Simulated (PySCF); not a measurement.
# What SVWN5 and MP2 cost for CH2F2GeO

CH2F2GeO (SMILES [F][Ge]1([F])[CH2][O]1) has 7 atoms, and is taken here as neutral and with spin multiplicity 1. A run at the MP2/6-31G* level (92 basis functions) took 47 s in PySCF, on 1 thread of an Intel Xeon at 2.7 GHz.

Neighbour distances include: Ge–F 1.71 Å, Ge–O 1.78 Å, Ge–C 1.87 Å, C–O 1.47 Å. Single points with forces, run with PySCF 2.14.0. Each one ran with 1 thread of an Intel Xeon at 2.7 GHz.
- SVWN5 (6-31G**, 98 functions): 34 s; energy −2385.63801 hartree, HOMO–LUMO gap 3.79 eV, dipole 2.65 D
- r²SCAN (aug-cc-pVDZ, 146 functions): 2.4 min; energy −2391.10117 hartree, HOMO–LUMO gap 4.38 eV, dipole 2.73 D
- HF (def2-SVP, 98 functions): 11 s; energy −2387.62233 hartree, HOMO–LUMO gap 13.22 eV, dipole 3.38 D
- B3LYP (6-31G*, 92 functions): 52 s; energy −2390.97460 hartree, HOMO–LUMO gap 5.68 eV, dipole 2.79 D
- PBE0 (def2-SVP, 98 functions): 44 s; energy −2390.14894 hartree, HOMO–LUMO gap 6.28 eV, dipole 2.83 D
- MP2 (6-31G*, 92 functions; 13 frozen orbitals): 47 s; energy −2388.75199 hartree, correlation energy −0.90637 hartree

At the same numerical settings on the same kind of machine, MP2/6-31G* took about as long as B3LYP/6-31G*.

The MP2/6-31G* run was launched with `OMP_NUM_THREADS=1 python job.py`.

Times are wall-clock times, each measured once on a shared host, where other jobs can slow it. The results hold for the settings shown, and need not be converged.
